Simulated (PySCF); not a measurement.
# C5H15NSi2: results and run times by method

C5H15NSi2 (SMILES CN[SiH]1CCC(C)[SiH2]1) has 23 atoms, and is taken here as neutral and with spin multiplicity 1. An NMR calculation at the PBE0/pcSseg-1 level (225 basis functions) needed 85 s in PySCF, on 1 thread of an Arm Neoverse N1. Every run below took under five minutes.

Neighbour distances include: Si–Si 2.34 Å, Si–N 1.74 Å, Si–C 1.90 to 1.92 Å, C–N 1.44 Å. NMR calculations, run with PySCF 2.14.0 (with in-house routines). Settings: pcSseg-1 (225 functions); density fitting. Each one ran with 1 thread of an Arm Neoverse N1.

| Method | Mean C shielding (ppm) | Mean H shielding (ppm) | HOMO–LUMO gap (eV) | Wall time | Notes |
| --- | --- | --- | --- | --- | --- |
| PBE0 | 158.1 | 29.31 | 6.75 | 85 s | also field gradients |
| ωB97X-D | 159.1 | 29.48 | 10.36 | 1.8 min |  |

No cost ratio is given, since the runs differ in settings.

Each time is the wall time of a single run on a host shared with other jobs, which makes it rough. The results hold for the settings shown, and need not be converged.
